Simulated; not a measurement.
# CH6OSZn at 2 levels of theory: results, times and hardware

CH6OSZn has 10 atoms, and is taken here as neutral and with spin multiplicity 1. A geometry optimisation at the B3LYP-D4/def2-SVP level (107 basis functions) finished in 31 s, on 2 threads of an Intel Xeon 6975P-C (Granite Rapids).

Neighbour distances at the start include: Zn–O 1.77 Å, Zn–C 1.96 Å, S–H 1.35 to 1.36 Å, O–H 0.96 Å. No bond of normal length joins CH4OZn and H2S, which come within 2.16 Å. Geometry optimisation, computed with an electronic-structure code. Settings: def2-SVP (107 functions). r²SCANh took 2.8 min on 4 threads of an Arm Neoverse N1. Result: energy −2293.94833 hartree, dipole 1.36 D.

Neighbour distances at the start include: Zn–O 1.85 Å, Zn–C 1.94 Å, S–H 1.35 to 1.36 Å, O–H 0.97 Å. No bond of normal length joins CH4OZn and H2S, which come within 2.26 Å. Geometry optimisation, computed with an electronic-structure code. Settings: def2-SVP (107 functions). B3LYP-D4 took 31 s on 2 threads of an Intel Xeon 6975P-C (Granite Rapids). Result: energy −2294.15139 hartree, dipole 1.34 D.

The B3LYP-D4 run was launched with `dft run input.yaml --threads 2 --pin off --max-ram 3072MiB --backend cpu --events-out ev --progress --plain --runs-dir out`.

Each time is the wall time of a single run on a shared host, where other jobs can slow it. The program was a development build of December 2026, and later builds may differ in speed. Unless noted, its times include a search for a lower state from other starts. The results hold for the settings shown, and need not be converged.
